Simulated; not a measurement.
# The cost of calculations on CH6AsGaO

CH6AsGaO has 10 atoms, and is taken here as neutral and with spin multiplicity 1. A geometry optimisation at the PBE0-D4/def2-TZVP level (194 basis functions) needed 2.1 min, on 2 threads of an Arm Neoverse V2.

Neighbour distances include: As–O 1.86 Å, Ga–O 2.07 Å, Ga–C 2.00 Å, C–O 1.48 Å. Single points, computed with an electronic-structure code. Each one ran with 2 threads of an Intel Xeon at 2.5 GHz (Skylake/Cascade Lake).

| Method | Basis | Energy (hartree) | Wall time | Notes |
| --- | --- | --- | --- | --- |
| r²SCAN-D4 | def2-SVP (122 functions) | −4276.92597 | 3.6 s | no search from other starts |
| HF | STO-3G (52 functions) | −4224.88272 | 1.1 s |  |

No cost ratio is given, since the runs differ in settings.

The starting geometry is the same as above. Geometry optimisation, run with an electronic-structure code. Settings: def2-TZVP (194 functions). PBE0-D4 took 2.1 min on 2 threads of an Arm Neoverse V2. Result: energy −4277.01234 hartree, dipole 1.45 D.

The PBE0-D4/def2-TZVP run was launched with `dft run in.yaml --threads 2 --pin off --events-out ev --progress --plain --max-ram 4352MiB`.

Each time is the wall time of a single run on a shared host, where other jobs can slow it. The program was a development build of December 2026, and later builds may differ in speed. Unless noted, its times include a search for a lower state from other starts. The results hold for the settings shown, and need not be converged.
